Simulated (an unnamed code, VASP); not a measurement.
# Timings for Al15GeO24: PBE, HSE06 and more

The system is a supercell of composition Al15GeO24 with a charge of +1 per cell. A run at the HSE06 level (40 atoms, 1×1×1 shifted k mesh) took 24 s in the unnamed code, on one NVIDIA H100 GPU and 2 threads of an AMD EPYC 7R13 (Zen 3), building on an earlier run.

Cell: 40 atoms, edges of 5.181, 10.361 and 10.361 Å, angles of 55.3°, 8.76 Å³ per atom. Single points with forces, computed with the unnamed code. Settings: a 1×1×1 shifted k mesh; no spin polarisation. Each one ran with one NVIDIA H100 GPU and 2 threads of an AMD EPYC 7R13 (Zen 3).

| Method | Basis | Gap (eV) | Largest force (eV/Å) | Wall time | Notes |
| --- | --- | --- | --- | --- | --- |
| PBE | PAW (an earlier set), 550 eV | 5.35 | 0.027 | 2.7 s |  |
| r²SCAN | PAW (an earlier set), 500 eV | 6.07 | 0.280 | 2.9 s |  |
| HSE06 | PAW (an earlier set), 420 eV | 7.30 | 0.384 | 24 s | started from an earlier run; also populations and analysis of states |

No ratio to PBE is drawn for r²SCAN or HSE06, since the runs differ in settings.

The cell is the same as above. Single points with forces and stress, run with VASP 6.6.1. Settings: plane waves to 520 eV with PAW (Al, Ge_d, O); no spin polarisation.

| Method | k mesh | Largest force (eV/Å) | Hardware | Notes |
| --- | --- | --- | --- | --- |
| PBE | 1×1×1 | 0.883 | 1 MPI rank, AMD EPYC (Zen 5) | also fields on a grid |
| r²SCAN | 1×1×1 shifted | 0.187 | 1 MPI rank, Intel Xeon Platinum 8488C (Sapphire Rapids) |  |
| HSE06 | 1×1×1 shifted | 0.386 | 1 MPI rank, Intel Xeon Platinum 8375C (Ice Lake) | PRECFOCK = Fast |

r²SCAN and HSE06 include a first step with PBE.

Each step of the HSE06 (VASP) run was launched with `mpirun -np 1 vasp_std > vasp.out`.

Times are wall-clock times, each measured once on a host shared with other jobs, which makes it rough. Other jobs may have used the GPU too. The times of the unnamed code are those of a development build of December 2026. Gaps lie between the cell's highest filled and lowest empty level on the k mesh. The 1×1×1 mesh is coarse, and a denser one would cost more. The results hold for the settings shown, and need not be converged.
